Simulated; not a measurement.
# What r²SCAN and CCSD(T) cost for C3H10NPSi

C3H10NPSi (SMILES CC(C)=N[SiH2]P) has 16 atoms, and is taken here as neutral and with spin multiplicity 1. A run at the CCSD(T)/def2-SVP level (142 basis functions) took 15 s, on 4 threads of an Arm Neoverse V2. Every run below took under a minute.

Neighbour distances include: Si–P 2.26 Å, Si–N 1.74 Å, C–N 1.27 Å, C–C 1.50 to 1.51 Å. Single points, computed with an electronic-structure code. Each one ran with 4 threads of an Arm Neoverse V2.

| Method | Basis | Energy (hartree) | Correlation energy (hartree) | Wall time | Notes |
| --- | --- | --- | --- | --- | --- |
| MP2 | def2-TZVPP (348 functions) | −804.63921 | −0.99129 | 6.6 s | 14 frozen orbitals |
| CCSD(T) | def2-SVP (142 functions) | −804.14055 | −0.91017 | 15 s | 14 frozen orbitals |

No ratio is drawn from the two times, since the runs differ in settings.

Another geometry was used too. Neighbour distances include: Si–P 2.25 Å, Si–N 1.71 Å, C–N 1.26 Å, C–C 1.50 Å. Single point, run with an electronic-structure code. Settings: def2-SVP (142 functions); no search from other starts. r²SCAN-D4 took 1.5 s on 4 threads of an Arm Neoverse V2. Result: energy −805.45208 hartree.

The CCSD(T)/def2-SVP run was launched with `dft run input.yaml --threads 4 --pin off --max-ram 7830MiB --events-out events.jsonl --progress --plain --runs-dir runs`.

Times are wall-clock times, each measured once on a host shared with other jobs, which makes it rough. The times of the program are those of a development build of December 2026. Unless noted, its times include a search for a lower state from other starts. Results belong to these settings; their convergence is not shown here.
